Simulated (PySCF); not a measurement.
# C4H7ClO: results and run times by method

C4H7ClO (SMILES ClCC1CCO1) has 13 atoms, and is taken here as neutral and with spin multiplicity 1. An NMR calculation at the PBE0/pcSseg-1 level (144 basis functions) needed 12 s in PySCF, on 1 thread of an Arm Neoverse V2. Every run below took under a minute.

Neighbour distances: C–Cl 1.78 Å, C–O 1.43 Å, C–C 1.52 to 1.53 Å, C–H 1.09 to 1.10 Å. NMR calculations, run with PySCF 2.14.0 (with in-house routines). Settings: density fitting. Hardware for each run: 1 thread of an Arm Neoverse V2.
- OLYP (6-31G, 72 functions): 7.8 s; mean C shielding 140.0 ppm, mean H shielding 29.20 ppm, HOMO–LUMO gap 5.65 eV
- PBE0 (pcSseg-1, 144 functions; also field gradients): 12 s; mean C shielding 128.6 ppm, mean H shielding 27.90 ppm, HOMO–LUMO gap 8.28 eV

No ratio is drawn from the two times, since the runs differ in settings.

Each time is the wall time of a single run on a shared host, where other jobs can slow it. The results hold for the settings shown, and need not be converged.
